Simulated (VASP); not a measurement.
# Timings for Pb8F15: PBE and r²SCAN

The system is a supercell of composition Pb8F15 with a charge of +1 per cell. A run at the r²SCAN level (23 atoms, 3×3×3 k mesh) finished in 52 min in VASP, with 1 MPI rank on an Intel Xeon.

Cell: 23 atoms, edges of 8.590, 9.990 and 7.491 Å, angles of 56.7°, 76.5° and 46.8°, 16.57 Å³ per atom. Single points with forces and stress, computed with VASP 6.6.1. Settings: a 3×3×3 k mesh; no spin polarisation.
- PBE (plane waves to 520 eV with PAW (F, Pb_d); also fields on a grid): 15 min with 1 MPI rank on an Intel Xeon 6975P-C (Granite Rapids); largest force 0.029 eV/Å
- r²SCAN (plane waves to 580 eV with PAW (F, Pb_d); also field gradients): 52 min with 1 MPI rank on an Intel Xeon; largest force 0.091 eV/Å

No cost ratio is given, since the runs differ in hardware and settings. The time of r²SCAN includes a first step with PBE, which took 14 min. A busy host probably lengthened the run of PBE.

Each step of the r²SCAN run was launched with `mpirun -np 1 vasp_std > vasp.out`.

Times are wall-clock times, each measured once on a shared host, where other jobs can slow it. Results belong to these settings; their convergence is not shown here.
